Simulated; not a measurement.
# The cost of calculations on BGeNH5OCl

BGeNH5OCl has 10 atoms, and is taken here as neutral and with spin multiplicity 1. A run at the r²SCAN-D4/def2-SVP level (117 basis functions) needed 2.7 s, on 2 threads of an Intel Xeon Platinum 8259CL (Cascade Lake). Every run below took under ten seconds.

Neighbour distances include: Ge–Cl 2.27 Å, Ge–O 2.03 Å, B–O 1.27 Å, B–N 1.57 Å. No bond of normal length joins BGeNH4OCl and H, which come within 1.62 Å. Single points, run with an electronic-structure code. Hardware for each run: 2 threads of an Intel Xeon Platinum 8259CL (Cascade Lake).

| Method | Basis | Energy (hartree) | HOMO–LUMO gap (eV) | Wall time | Notes |
| --- | --- | --- | --- | --- | --- |
| r²SCAN-D4 | def2-SVP (117 functions) | −2694.50098 | 4.73 | 2.7 s | no search from other starts |
| HF | STO-3G (47 functions) | −2661.25631 | – | 0.52 s |  |

No cost ratio is given, since the runs differ in settings.

The r²SCAN-D4/def2-SVP run was launched with `dft run input.yaml --threads 2 --pin off --max-ram 4350MiB --events-out events.jsonl --progress --plain --runs-dir runs`.

Each time is the wall time of a single run on a shared host, where other jobs can slow it. The times of the program are those of a development build of December 2026. Unless noted, its times include a search for a lower state from other starts. The results hold for the settings shown, and need not be converged.
